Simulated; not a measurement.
# The cost of calculations on AlB2NH3

AlB2NH3 (SMILES [BH][N][B][AlH2]) has 7 atoms, and is taken here as neutral and with spin multiplicity 2. A run at the r²SCAN-D4/def2-SVP level (75 basis functions) needed 3.6 s, on 1 thread of an Arm Neoverse V1. Every run below took under ten seconds.

Neighbour distances: Al–B 2.01 Å, B–N 1.28 to 1.33 Å, Al–H 1.57 Å, B–H 1.14 Å. Single points, run with an electronic-structure code. Settings: unrestricted. Hardware for each run: 1 thread of an Arm Neoverse V1.
- r²SCAN-D4 (def2-SVP, 75 functions; no search from other starts): 3.6 s; energy −348.39206 hartree
- HF (STO-3G, 27 functions): 0.32 s; energy −343.19496 hartree

No cost ratio is given, since the runs differ in settings. ⟨S²⟩ of the unrestricted determinant reaches 0.90, against 0.75 for a pure spin state.

The r²SCAN-D4/def2-SVP run was launched with `dft run input.yaml --threads 1 --pin off --max-ram 2610MiB --events-out events.jsonl --progress --plain --runs-dir runs`.

Each time is the wall time of a single run on a host shared with other jobs, which makes it rough. The times of the program are those of a development build of December 2026. Unless noted, its times include a search for a lower state from other starts. Results belong to these settings; their convergence is not shown here.
